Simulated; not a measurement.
# C10H16MnO6: results and run times by method

C10H16MnO6 has 33 atoms, and is taken here with a charge of +1 and with spin multiplicity 3, which need not be its ground state. A run at the PBE0-D4/def2-TZVP level (637 basis functions) finished in 66 s, on 8 threads of an Intel Xeon 6975P-C (Granite Rapids).

Neighbour distances include: Mn–O 1.83 to 1.95 Å, C–O 1.28 Å, C–C 1.41 to 1.51 Å, O–H 0.98 Å. Single points, computed with an electronic-structure code. Settings: def2-TZVP (637 functions); unrestricted; no search from other starts; density fitting. Each run used 8 threads of an Intel Xeon 6975P-C (Granite Rapids).

| Method | Energy (hartree) | Wall time | Notes |
| --- | --- | --- | --- |
| PBE-D4 | −1992.09869 | 19 s | started from an earlier run |
| r²SCAN-D4 | −1992.81413 | 30 s | started from an earlier run |
| PBE0-D4 | −1992.05758 | 66 s |  |

No ratio to PBE-D4 is drawn for r²SCAN-D4 or PBE0-D4, because of different settings or a start from an earlier run. ⟨S²⟩ of the unrestricted determinant reaches 2.99, against 2.00 for a pure spin state.

The PBE0-D4 run was launched with `dft run in.yaml --threads 8 --pin off --events-out ev --progress --plain --max-ram 19148MiB`.

Times are wall-clock times, each measured once on a shared host, where other jobs can slow it. The times of the program are those of a development build of December 2026. Results belong to these settings; their convergence is not shown here.
